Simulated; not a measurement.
How long does CCSD(T) take for C2H9BSi?

C2H9BSi (SMILES CCB[SiH3]) has 13 atoms, and is taken here as neutral and with spin multiplicity 1. A run at the CCSD(T)/def2-TZVPP level (261 basis functions) took 2.0 min, on 4 threads of an Arm Neoverse V1. Every run below took under five minutes.

Neighbour distances include: B–Si 2.02 Å, C–C 1.52 Å, B–C 1.55 Å, Si–H 1.49 Å. Single points, run with an electronic-structure code. Each run used 4 threads of an Arm Neoverse V1.

Method      Basis                       Energy (hartree)  Correlation energy (hartree)  HOMO–LUMO gap (eV)  Dipole (D)  Wall time  Notes
LDA         def2-TZVPP (261 functions)  −393.72649        –                             3.75                –           1.2 s
revPBE-D4   def2-TZVPP (261 functions)  −395.91359        –                             3.98                –           1.8 s
B97M-V      def2-TZVPP (261 functions)  −395.92399        –                             4.48                –           8.5 s
r²SCAN-D4   def2-TZVPP (261 functions)  −395.88355        –                             4.48                1.25        4.6 s      also forces
HSE06-D4    def2-TZVPP (261 functions)  −395.71029        –                             5.32                –           3.0 s
PBE0-D4     def2-TZVPP (261 functions)  −395.72526        –                             6.10                –           2.6 s
r²SCANh-D4  def2-TZVPP (261 functions)  −395.88008        –                             5.27                –           4.7 s
B2PLYP      def2-TZVPP (261 functions)  −395.74909        –                             –                   –           5.5 s      8 frozen orbitals
MP2         def2-QZVPP (511 functions)  −395.24759        −0.62083                      –                   –           29 s       8 frozen orbitals
RPA@PBE     def2-TZVPP (261 functions)  −395.64027        −1.07316                      –                   –           5.5 s      8 frozen orbitals
CCSD(T)     def2-TZVPP (261 functions)  −395.28243        −0.66971                      –                   –           2.0 min    8 frozen orbitals

On like hardware and at like settings, B2PLYP/def2-TZVPP took about 4.4 times as long as LDA/def2-TZVPP, RPA@PBE/def2-TZVPP about 4.4 times and CCSD(T)/def2-TZVPP about 97 times. No ratio to LDA/def2-TZVPP is drawn for r²SCAN-D4/def2-TZVPP or MP2/def2-QZVPP, since the runs differ in settings.

The CCSD(T)/def2-TZVPP run was launched with:
    dft run in.yaml --threads 4 --pin off --events-out ev --progress --plain --max-ram 10444MiB

Times are wall-clock times, each measured once on a host shared with other jobs, which makes it rough. The times of the program are those of a development build of December 2026. Unless noted, its times include a search for a lower state from other starts. The results hold for the settings shown, and need not be converged.
